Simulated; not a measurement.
C3HNNa at 4 levels of theory: results, times and hardware

C3HNNa has 6 atoms, and is taken here as neutral and with spin multiplicity 2. A run at the MP2/def2-TZVPP level (170 basis functions) took 6.9 s, on 2 threads of an Arm Neoverse V1. Every run below took under a minute.

Neighbour distances include: Na–N 2.52 Å, Na–C 2.39 to 2.99 Å, C–N 1.17 Å, C–C 1.35 to 1.43 Å. Single points, computed with an electronic-structure code. Settings: unrestricted. Each run used 2 threads of an Arm Neoverse V1.

Method   Basis                       Energy (hartree)  Correlation energy (hartree)  Dipole (D)  Wall time  Notes
PBE0     def2-TZVPD (192 functions)  −331.60893        –                             4.89        9.0 s      also forces
MP2      def2-TZVPP (170 functions)  −331.24689        −0.77876                      –           6.9 s      5 frozen orbitals
CCSD(T)  def2-SVP (76 functions)     −330.76896        −0.55555                      –           12 s       5 frozen orbitals

No ratio to PBE0/def2-TZVPD is drawn for MP2/def2-TZVPP or CCSD(T)/def2-SVP, since the runs differ in settings.

Another geometry was used too. Neighbour distances include: Na–N 2.21 Å, Na–C 2.27 to 2.89 Å, C–N 1.16 Å, C–C 1.32 to 1.40 Å. Single point, run with an electronic-structure code. Settings: def2-SVP (76 functions); unrestricted; no search from other starts. r²SCAN-D4 took 2.5 s on 2 threads of an Arm Neoverse V1. Result: energy −331.53308 hartree.

The MP2/def2-TZVPP run was launched with:
    dft run input.yaml --threads 2 --pin off --max-ram 4350MiB --events-out events.jsonl --progress --plain --runs-dir runs

Times are wall-clock times, each measured once on a shared host, where other jobs can slow it. The program was a development build of December 2026, and later builds may differ in speed. Unless noted, its times include a search for a lower state from other starts. The results hold for the settings shown, and need not be converged.
